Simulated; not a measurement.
# CH6O3SZr at 2 levels of theory: results, times and hardware

CH6O3SZr has 12 atoms, and is taken here with a charge of +1 and with spin multiplicity 2. A run at the PBE0/def2-SVPD level (198 basis functions) took 20 s, on 2 threads of an Arm Neoverse V1. Every run below took under a minute.

Neighbour distances include: Zr–S 2.46 Å, Zr–O 1.91 to 1.92 Å, C–S 1.83 Å, O–H 0.96 Å. Single point, computed with an electronic-structure code. Settings: def2-SVPD (198 functions); unrestricted; core potential. PBE0 took 20 s on 2 threads of an Arm Neoverse V1. Result: energy −711.82368 hartree.

Another geometry was used too. Neighbour distances include: Zr–S 2.46 Å, Zr–O 1.92 to 1.93 Å, C–S 1.83 Å, O–H 0.95 Å. Single point with forces, computed with an electronic-structure code. Settings: ANO-RCC-VTZP (306 functions); unrestricted. RPBE took 46 s on 4 threads of an Arm Neoverse V1. Result: energy −4265.14573 hartree.

The PBE0/def2-SVPD run was launched with `dft run input.yaml --threads 2 --pin off --max-ram 6090MiB --events-out events.jsonl --progress --plain --runs-dir runs`.

Each time is the wall time of a single run on a host shared with other jobs, which makes it rough. The times of the program are those of a development build of December 2026. Unless noted, its times include a search for a lower state from other starts. The results hold for the settings shown, and need not be converged.
